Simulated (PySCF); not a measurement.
# Timings for C11H9N: ωB97X-D and PBE0

C11H9N (SMILES c1ccc(-c2ccncc2)cc1) has 21 atoms, and is taken here as neutral and with spin multiplicity 1. An NMR calculation at the PBE0/pcSseg-1 level (249 basis functions) finished in 32 s in PySCF, on 2 threads of an Intel Xeon Platinum 8488C (Sapphire Rapids).

Neighbour distances: C–N 1.33 Å, C–C 1.39 to 1.48 Å, C–H 1.09 to 1.10 Å. NMR calculations, run with PySCF 2.14.0 (with in-house routines). Settings: density fitting. Each one ran with 2 threads of an Intel Xeon Platinum 8488C (Sapphire Rapids).
- PBE0 (pcSseg-1, 249 functions; also field gradients): 32 s; mean C shielding 44.8 ppm, mean H shielding 23.42 ppm, HOMO–LUMO gap 5.74 eV
- ωB97X-D (pcSseg-2, 558 functions): 3.0 min; mean C shielding 38.5 ppm, mean H shielding 23.32 ppm, HOMO–LUMO gap 9.05 eV

No ratio is drawn from the two times, since the runs differ in settings.

Each time is the wall time of a single run on a host shared with other jobs, which makes it rough. The results hold for the settings shown, and need not be converged.
